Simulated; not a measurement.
What PBE and PBE0 cost for C4H10Cl3GeN

C4H10Cl3GeN has 19 atoms, and is taken here as neutral and with spin multiplicity 3, which need not be its ground state. A run at the PBE0-D4/def2-TZVP level (374 basis functions) needed 35 s, on 4 threads of an Arm Neoverse V2.

Neighbour distances include: Ge–Cl 2.16 to 2.18 Å, Ge–N 1.82 Å, C–N 1.48 Å, C–C 1.54 Å. Single points, computed with an electronic-structure code. Settings: def2-TZVP (374 functions); unrestricted; no search from other starts. Each one ran with 4 threads of an Arm Neoverse V2.

Method     Energy (hartree)  Wall time  Notes
PBE-D4     −3669.77992       18 s       started from an earlier run
r²SCAN-D4  −3670.70053       38 s       started from an earlier run
PBE0-D4    −3669.95951       35 s

No ratio to PBE-D4 is drawn for r²SCAN-D4 or PBE0-D4, because of different settings or a start from an earlier run.

The PBE0-D4 run was launched with:
    dft run in.yaml --threads 4 --pin off --events-out ev --progress --plain --max-ram 6963MiB

Each time is the wall time of a single run on a shared host, where other jobs can slow it. The program was a development build of December 2026, and later builds may differ in speed. The results hold for the settings shown, and need not be converged.
